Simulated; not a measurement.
# Timings for Mg2F4: PBE, PBE0 and more

Mg2F4 has 6 atoms, and is taken here as neutral and with spin multiplicity 3, which need not be its ground state. A run at the PBE0-D4/def2-TZVP level (188 basis functions) took 13 s, on 4 threads of an Arm Neoverse V2. Every run below took under five minutes.

Neighbour distances: Mg–Mg 2.90 Å, Mg–F 1.76 to 1.90 Å. Single points, run with an electronic-structure code. Settings: def2-TZVP (188 functions); unrestricted; no search from other starts. Hardware for each run: 4 threads of an Arm Neoverse V2.
- PBE-D4 (started from an earlier run): 13 s; energy −799.21477 hartree
- r²SCAN-D4 (started from an earlier run): 1.7 min; energy −799.61428 hartree
- PBE0-D4: 13 s; energy −799.20616 hartree

No ratio to PBE-D4 is drawn for r²SCAN-D4 or PBE0-D4, because of different settings or a start from an earlier run.

The PBE0-D4 run was launched with `dft run in.yaml --threads 4 --pin off --events-out ev --progress --plain --max-ram 3916MiB`.

Times are wall-clock times, each measured once on a shared host, where other jobs can slow it. The times of the program are those of a development build of December 2026. Results belong to these settings; their convergence is not shown here.
